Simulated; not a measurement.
# What PBE and BHLYP cost for HfNH3Cl3F

HfNH3Cl3F has 9 atoms, and is taken here as neutral and with spin multiplicity 1. A geometry optimisation at the BHLYP-D4/def2-SVP level (129 basis functions) took 45 s, on 4 threads of an Arm Neoverse V2.

Neighbour distances at the start: Hf–Cl 2.34 to 2.36 Å, Hf–F 1.95 Å, N–H 1.01 to 1.03 Å. No bond of normal length joins HfCl3F and NH3, which come within 2.13 Å. Geometry optimisation, computed with an electronic-structure code. Settings: def2-SVP (129 functions); core potential. BHLYP-D4 took 45 s on 4 threads of an Arm Neoverse V2. Result: energy −1584.67747 hartree, dipole 6.21 D.

Neighbour distances at the start: Hf–Cl 2.34 to 2.48 Å, Hf–F 1.90 Å, N–H 1.03 to 1.04 Å. No bond of normal length joins HfCl3F and NH3, which come within 2.58 Å. Geometry optimisation, run with an electronic-structure code. Settings: def2-SVP (129 functions); core potential. PBE took 51 s on 4 threads of an Arm Neoverse V2. Result: energy −1584.12483 hartree, dipole 5.98 D.

The BHLYP-D4 run was launched with `dft run input.yaml --threads 4 --pin off --max-ram 5120MiB --backend cpu --events-out ev --progress --plain --runs-dir out`.

Times are wall-clock times, each measured once on a shared host, where other jobs can slow it. The times of the program are those of a development build of December 2026. Unless noted, its times include a search for a lower state from other starts. Results belong to these settings; their convergence is not shown here.
